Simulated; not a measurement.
What BLYP and CCSD(T) cost for C3H12SiSn

C3H12SiSn (SMILES C[Si](C)(C)[SnH3]) has 17 atoms, and is taken here as neutral and with spin multiplicity 1. A run at the CCSD(T)/def2-SVP level (146 basis functions) needed 31 s, on 4 threads of an Arm Neoverse V2. Every run below took under a minute.

Neighbour distances: Sn–Si 2.57 Å, Si–C 1.88 Å, Sn–H 1.71 Å, C–H 1.09 Å. Single points, run with an electronic-structure code. Settings: core potential. Each one ran with 4 threads of an Arm Neoverse V2.

Method     Basis                       Energy (hartree)  Correlation energy (hartree)  HOMO–LUMO gap (eV)  Dipole (D)  Wall time  Notes
BLYP-D4    def2-TZVPP (353 functions)  −625.28789        –                             5.89                –           4.3 s
revPBE-D4  def2-TZVPP (353 functions)  −625.39225        –                             5.95                –           4.0 s
B97M-V     def2-TZVPP (353 functions)  −625.34786        –                             6.27                –           18 s
r²SCAN-D4  def2-TZVPP (353 functions)  −625.38958        –                             6.42                2.01        9.5 s      also forces
HSE06-D4   def2-TZVPP (353 functions)  −625.13418        –                             6.94                –           7.5 s
LC-ωPBE    def2-TZVPP (353 functions)  −625.29020        –                             12.15               –           5.5 s
PBE0-D4    def2-TZVPP (353 functions)  −625.15194        –                             7.69                –           7.0 s
PBE-QIDH   def2-TZVPP (353 functions)  −624.84509        –                             –                   –           14 s       12 frozen orbitals
MP2        def2-TZVPP (353 functions)  −623.95241        −1.00616                      –                   –           9.5 s      12 frozen orbitals
RPA@PBE    def2-TZVPP (353 functions)  −624.55724        −1.67494                      –                   –           16 s       12 frozen orbitals
CCSD(T)    def2-SVP (146 functions)    −623.46540        −0.76348                      –                   –           31 s       12 frozen orbitals

At the same numerical settings on the same kind of machine, PBE-QIDH/def2-TZVPP took about 3.3 times as long as BLYP-D4/def2-TZVPP, MP2/def2-TZVPP about 2.2 times and RPA@PBE/def2-TZVPP about 3.6 times. No ratio to BLYP-D4/def2-TZVPP is drawn for r²SCAN-D4/def2-TZVPP or CCSD(T)/def2-SVP, since the runs differ in settings.

The CCSD(T)/def2-SVP run was launched with:
    dft run in.yaml --threads 4 --pin off --events-out ev --progress --plain --max-ram 11315MiB

Each time is the wall time of a single run on a shared host, where other jobs can slow it. The program was a development build of December 2026, and later builds may differ in speed. Unless noted, its times include a search for a lower state from other starts. The results hold for the settings shown, and need not be converged.
